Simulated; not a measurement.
How long does r²SCAN take for CuAl7?

The system is a crystal of composition CuAl7. A run at the r²SCAN level (8 atoms, 8×8×8 k mesh) needed 30 s, on 4 threads of an Arm Neoverse V1.

Cell: 8 atoms, space group Fm-3m, edges of 5.628 Å, angles of 60°, 15.76 Å³ per atom. Single points with forces and stress, computed with an electronic-structure code. Settings: no spin polarisation.

Method  Basis        k mesh  Gap (eV)  Pressure (GPa)  Wall time  Hardware                                                     Notes
PBE     PAW, 420 eV  6×6×6   none      −0.1            3.0 s      1 thread, Intel Xeon Platinum 8275CL (Skylake/Cascade Lake)
r²SCAN  PAW, 500 eV  8×8×8   none      −2.9            30 s       4 threads, Arm Neoverse V1                                   also bands on a path, DOS, Bader charges, populations and fields on a grid

No cost ratio is given, since the runs differ in hardware and settings.

The r²SCAN run was launched with:
    dft run input.yaml --threads 4 --pin off --max-ram 8192MiB --backend cpu --events-out ev --progress --plain --runs-dir out

Times are wall-clock times, each measured once on a host shared with other jobs, which makes it rough. The program was a development build of December 2026, and later builds may differ in speed. Results belong to these settings; their convergence is not shown here.
